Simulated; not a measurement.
KCd4As3: results and run times by method

The system is a crystal of composition KCd4As3. A run at the r²SCAN level (8 atoms, 8×8×4 k mesh) finished in 2.6 min, on 1 thread of an Arm Neoverse N1. Every run below took under five minutes.

Cell: 8 atoms, space group P4/mmm, edges of 4.539, 4.539 and 10.607 Å, angles of 90°, 27.32 Å³ per atom. Single points with forces and stress, computed with an electronic-structure code. Settings: no spin polarisation. Each run used 1 thread of an Arm Neoverse N1.

Method  Basis        k mesh  Gap (eV)  Pressure (GPa)  Largest force (eV/Å)  Wall time
PBE     PAW, 420 eV  6×6×2   none      0.0             0.033                 25 s
r²SCAN  PAW, 500 eV  8×8×4   0.27      −1.5            0.271                 2.6 min

No cost ratio is given, since the runs differ in settings.

The r²SCAN run was launched with:
    dft run input.yaml --threads 1 --pin off --max-ram 2560MiB --backend cpu --events-out ev --progress --plain --runs-dir out

Times are wall-clock times, each measured once on a host shared with other jobs, which makes it rough. The times of the program are those of a development build of December 2026. Gaps are read on the k mesh, which can miss the band edges. Results belong to these settings; their convergence is not shown here.
